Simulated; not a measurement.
C5H11BS at 2 levels of theory: results, times and hardware

C5H11BS (SMILES C=CC(C)BSC) has 18 atoms, and is taken here as neutral and with spin multiplicity 1. A run at the r²SCAN-D4/def2-SVP level (157 basis functions) needed 2.2 s, on 4 threads of an Arm Neoverse V1. Every run below took under ten seconds.

Neighbour distances include: C–S 1.83 Å, B–S 1.75 Å, C–C 1.32 to 1.54 Å, B–C 1.59 Å. Single points, computed with an electronic-structure code. Each run used 4 threads of an Arm Neoverse V1.

Method     Basis                     Energy (hartree)  Wall time  Notes
r²SCAN-D4  def2-SVP (157 functions)  −619.73706        2.2 s      no search from other starts
HF         STO-3G (50 functions)     −610.98541        0.22 s

No cost ratio is given, since the runs differ in settings.

The r²SCAN-D4/def2-SVP run was launched with:
    dft run input.yaml --threads 4 --pin off --max-ram 7830MiB --events-out events.jsonl --progress --plain --runs-dir runs

Times are wall-clock times, each measured once on a host shared with other jobs, which makes it rough. The program was a development build of December 2026, and later builds may differ in speed. Unless noted, its times include a search for a lower state from other starts. Results belong to these settings; their convergence is not shown here.
